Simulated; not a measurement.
# C2H5AlSi: results and run times by method

C2H5AlSi has 9 atoms, and is taken here as neutral and with spin multiplicity 1. A run at the CCSD(T)/def2-TZVPP level (216 basis functions) needed 71 s, on 2 threads of an Arm Neoverse V2.

Neighbour distances include: Al–Si 2.50 Å, Si–C 1.80 Å, Al–C 1.95 to 2.09 Å, C–C 1.50 Å. Single points, run with an electronic-structure code. Settings: def2-TZVPP (216 functions). Hardware for each run: 2 threads of an Arm Neoverse V2.

| Method | Energy (hartree) | Correlation energy (hartree) | HOMO–LUMO gap (eV) | Wall time | Notes |
| --- | --- | --- | --- | --- | --- |
| PBE-D4 | −610.73352 | – | – | 3.1 s |  |
| r²SCAN-D4 | −611.01719 | – | – | 7.0 s |  |
| B3LYP-D4 | −611.17504 | – | – | 4.4 s |  |
| PBE0-D4 | −610.79032 | – | 4.61 | 4.9 s |  |
| ωB97M-V | −611.03893 | – | – | 14 s |  |
| CCSD(T) | −610.05483 | −0.60057 | – | 71 s | 12 frozen orbitals |

On like hardware and at like settings, r²SCAN-D4 took about 2.3 times as long as PBE-D4, ωB97M-V about 4.5 times and CCSD(T) about 23 times.

The CCSD(T) run was launched with `dft run in.yaml --threads 2 --pin off --events-out ev --progress --plain --max-ram 4352MiB`.

Times are wall-clock times, each measured once on a host shared with other jobs, which makes it rough. The program was a development build of December 2026, and later builds may differ in speed. Unless noted, its times include a search for a lower state from other starts. Results belong to these settings; their convergence is not shown here.
